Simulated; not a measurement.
# CH7ClOSi2: results and run times by method

CH7ClOSi2 (SMILES CO[SiH2][SiH2]Cl) has 12 atoms, and is taken here as neutral and with spin multiplicity 3, which need not be its ground state. A run at the PBE-QIDH/ANO-RCC-VTZP level (260 basis functions) took 21 s, on 4 threads of an Arm Neoverse V1. Every run below took under a minute.

Neighbour distances include: Si–Cl 2.17 Å, Si–Si 2.46 Å, Si–O 1.73 Å, C–O 1.48 Å. The geometry need not be a minimum. Single point, run with an electronic-structure code. Settings: ANO-RCC-VTZP (260 functions); unrestricted; density fitting; scalar-relativistic. PBE-QIDH (17 frozen orbitals) took 21 s on 4 threads of an Arm Neoverse V1. Result: energy −1158.57401 hartree.

Another geometry was used too. Neighbour distances include: Si–Cl 2.10 Å, Si–Si 2.27 Å, Si–O 1.69 Å, C–O 1.36 Å. The geometry need not be a minimum. Single point with forces, run with an electronic-structure code. Settings: STO-3G (44 functions); unrestricted. B2GP-PLYP (17 frozen orbitals) took 4.8 s on 4 threads of an Arm Neoverse V1. Result: energy −1142.43277 hartree.

The PBE-QIDH/ANO-RCC-VTZP run was launched with `dft run in.yaml --threads 4 --pin off --events-out ev --progress --plain --max-ram 10444MiB`.

Times are wall-clock times, each measured once on a shared host, where other jobs can slow it. The times of the program are those of a development build of December 2026. Unless noted, its times include a search for a lower state from other starts. The results hold for the settings shown, and need not be converged.
